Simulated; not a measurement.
# What PBE and r²SCAN cost for YbPdGe

The system is a crystal of composition YbPdGe. A run at the r²SCAN level (6 atoms, 5×5×5 k mesh) took 85 s, on 1 thread of an Arm Neoverse V2.

Starting cell: 18 atoms, space group Imm2, edges of 11.494 Å, angles of 157.7°, 44.6° and 141.9°, 19.72 Å³ per atom. Relaxation of cell and atoms, run with an electronic-structure code. Settings: plane waves to 420 eV with PAW; an 8×8×8 k mesh; no spin polarisation. PBE took 17 min on 8 threads of an Arm Neoverse V1. Result: relaxed volume 19.73 Å³/atom, no gap.

Another cell: 6 atoms, space group Imm2, edges of 5.550, 4.348 and 5.550 Å, angles of 66.9°, 102.5° and 113.1°, 18.85 Å³ per atom. Single point with forces and stress, computed with an electronic-structure code. Settings: plane waves to 500 eV with PAW; a 5×5×5 k mesh; no spin polarisation. r²SCAN took 85 s on 1 thread of an Arm Neoverse V2. Result: no gap, pressure 3.0 GPa, largest force 0.664 eV/Å.

The forces show that the atoms are well away from equilibrium.

The r²SCAN run was launched with `dft run input.yaml --threads 1 --pin off --max-ram 2560MiB --backend cpu --events-out ev --progress --plain --runs-dir out`.

Each time is the wall time of a single run on a shared host, where other jobs can slow it. The program was a development build of December 2026, and later builds may differ in speed. Results belong to these settings; their convergence is not shown here.
